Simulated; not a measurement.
# What HF and B3LYP cost for GaH3S2O

GaH3S2O has 7 atoms, and is taken here with a charge of +1 and with spin multiplicity 2. A run at the B3LYP/6-31G* level (94 basis functions) needed 40 s, on 1 thread of an Arm Neoverse V1. Every run below took under a minute.

Neighbour distances: Ga–S 2.18 to 2.20 Å, Ga–O 1.78 Å, S–H 1.34 Å, O–H 0.96 Å. Single points, computed with an electronic-structure code. Settings: unrestricted. Hardware for each run: 1 thread of an Arm Neoverse V1.

| Method | Basis | Energy (hartree) | Wall time |
| --- | --- | --- | --- |
| HF | STO-3G (44 functions) | −2762.80382 | 5.1 s |
| B3LYP | 6-31G* (94 functions) | −2797.78147 | 40 s |

No cost ratio is given, since the runs differ in settings.

The B3LYP/6-31G* run was launched with `dft run molecule.yaml --threads 1 --pin off --max-ram 2610MiB --events-out events.jsonl --progress --plain --runs-dir runs`.

Times are wall-clock times, each measured once on a host shared with other jobs, which makes it rough. The program was a development build of December 2026, and later builds may differ in speed. Unless noted, its times include a search for a lower state from other starts. The results hold for the settings shown, and need not be converged.
